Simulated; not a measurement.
# CH2CuN: results and run times by method

CH2CuN (SMILES C#[N+][CuH-]) has 5 atoms, and is taken here as neutral and with spin multiplicity 1. A run at the CCSD(T)/def2-TZVPP level (154 basis functions) finished in 8.1 s, on 2 threads of an Arm Neoverse V2.

Neighbour distances: Cu–N 1.87 Å, C–N 1.14 Å, Cu–H 1.51 Å, C–H 1.07 Å. Single points, run with an electronic-structure code. Hardware for each run: 2 threads of an Arm Neoverse V2.

| Method | Basis | Energy (hartree) | Correlation energy (hartree) | HOMO–LUMO gap (eV) | Dipole (D) | Wall time | Notes |
| --- | --- | --- | --- | --- | --- | --- | --- |
| PBE0 | def2-TZVPD (140 functions) | −1734.22666 | – | 4.64 | 7.57 | 2.2 s | also forces |
| CCSD(T) | def2-TZVPP (154 functions) | −1733.58338 | −1.17805 | – | – | 8.1 s | 7 frozen orbitals |

No cost ratio is given, since the runs differ in settings.

Another geometry was used too. Neighbour distances: Cu–N 1.76 Å, C–N 1.16 Å, Cu–H 1.47 Å, C–H 1.05 Å. Single point, computed with an electronic-structure code. Settings: def2-SVP (69 functions); no search from other starts. r²SCAN-D4 took 0.96 s on 2 threads of an Arm Neoverse V2. Result: energy −1734.15972 hartree.

The CCSD(T)/def2-TZVPP run was launched with `dft run input.yaml --threads 2 --pin off --max-ram 4350MiB --events-out events.jsonl --progress --plain --runs-dir runs`.

Times are wall-clock times, each measured once on a host shared with other jobs, which makes it rough. The times of the program are those of a development build of December 2026. Unless noted, its times include a search for a lower state from other starts. Results belong to these settings; their convergence is not shown here.
